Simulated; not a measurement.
# Timings for CH2GaMgN: PBE0 and CCSD(T)

CH2GaMgN (SMILES [CH]1=[N+]2[MgH-][Ga]12) has 6 atoms, and is taken here as neutral and with spin multiplicity 1. A run at the CCSD(T)/def2-TZVP level (154 basis functions) needed 98 s, on 2 threads of an Intel Xeon at 2.5 GHz (Skylake/Cascade Lake).

Neighbour distances include: Mg–Ga 2.89 Å, Ga–N 2.31 Å, Ga–C 2.04 Å, Mg–N 2.00 Å. Single points, computed with an electronic-structure code. Hardware for each run: 2 threads of an Intel Xeon at 2.5 GHz (Skylake/Cascade Lake).

| Method | Basis | Energy (hartree) | Correlation energy (hartree) | HOMO–LUMO gap (eV) | Dipole (D) | Wall time | Notes |
| --- | --- | --- | --- | --- | --- | --- | --- |
| PBE0 | def2-TZVPD (181 functions) | −2218.52403 | – | 4.06 | 1.54 | 14 s | also forces |
| CCSD(T) | def2-TZVP (154 functions) | −2217.14962 | −0.81805 | – | – | 98 s | 12 frozen orbitals |

No cost ratio is given, since the runs differ in settings.

The CCSD(T)/def2-TZVP run was launched with `dft run input.yaml --threads 2 --pin off --max-ram 4350MiB --events-out events.jsonl --progress --plain --runs-dir runs`.

Each time is the wall time of a single run on a shared host, where other jobs can slow it. The times of the program are those of a development build of December 2026. Unless noted, its times include a search for a lower state from other starts. Results belong to these settings; their convergence is not shown here.
